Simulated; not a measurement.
# BNH2Se at 2 levels of theory: results, times and hardware

BNH2Se (SMILES NB=[Se]) has 5 atoms, and is taken here as neutral and with spin multiplicity 3, which need not be its ground state. A run at the PBE0/def2-TZVPD level (149 basis functions) needed 46 s, on 1 thread of an Arm Neoverse V1. Every run below took under a minute.

Neighbour distances: B–Se 1.76 Å, B–N 1.37 Å, N–H 1.01 Å. Single point, computed with an electronic-structure code. Settings: def2-TZVPD (149 functions); unrestricted. PBE0 took 46 s on 1 thread of an Arm Neoverse V1. Result: energy −2481.91957 hartree.

Another geometry was used too. Neighbour distances: B–Se 1.72 Å, B–N 1.36 Å, N–H 1.01 Å. Single point, computed with an electronic-structure code. Settings: def2-SVP (70 functions); unrestricted; no search from other starts. r²SCAN-D4 took 5.4 s on 1 thread of an Arm Neoverse V1. Result: energy −2481.85787 hartree.

The PBE0/def2-TZVPD run was launched with `dft run input.yaml --threads 1 --pin off --max-ram 2610MiB --events-out events.jsonl --progress --plain --runs-dir runs`.

Times are wall-clock times, each measured once on a shared host, where other jobs can slow it. The program was a development build of December 2026, and later builds may differ in speed. Unless noted, its times include a search for a lower state from other starts. The results hold for the settings shown, and need not be converged.
